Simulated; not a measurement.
# What r²SCAN and CCSD(T) cost for SiNH2SeF

SiNH2SeF (SMILES F[SiH]1N[Se]1) has 6 atoms, and is taken here as neutral and with spin multiplicity 1. A run at the CCSD(T)/def2-TZVP level (159 basis functions) took 15 s, on 2 threads of an Intel Xeon 6975P-C (Granite Rapids).

Neighbour distances include: Si–Se 2.23 Å, N–Se 2.01 Å, Si–F 1.60 Å, Si–N 1.72 Å. Single points, run with an electronic-structure code. Each one ran with 2 threads of an Intel Xeon 6975P-C (Granite Rapids).

| Method | Basis | Energy (hartree) | HOMO–LUMO gap (eV) | Wall time | Notes |
| --- | --- | --- | --- | --- | --- |
| r²SCAN-D4 | def2-SVP (88 functions) | −2846.28169 | 3.08 | 0.82 s | no search from other starts |
| HF | STO-3G (39 functions) | −2812.08785 | – | 0.14 s |  |

No ratio is drawn from the two times, since the runs differ in settings.

Another geometry was used too. Neighbour distances include: Si–Se 2.22 Å, N–Se 2.07 Å, Si–F 1.62 Å, Si–N 1.73 Å. Single point, run with an electronic-structure code. Settings: def2-TZVP (159 functions). CCSD(T) (16 frozen orbitals) took 15 s on 2 threads of an Intel Xeon 6975P-C (Granite Rapids). Result: energy −2844.84435 hartree, correlation energy −0.88320 hartree.

The CCSD(T)/def2-TZVP run was launched with `dft run input.yaml --threads 2 --pin off --max-ram 4350MiB --events-out events.jsonl --progress --plain --runs-dir runs`.

Each time is the wall time of a single run on a host shared with other jobs, which makes it rough. The times of the program are those of a development build of December 2026. Unless noted, its times include a search for a lower state from other starts. Results belong to these settings; their convergence is not shown here.
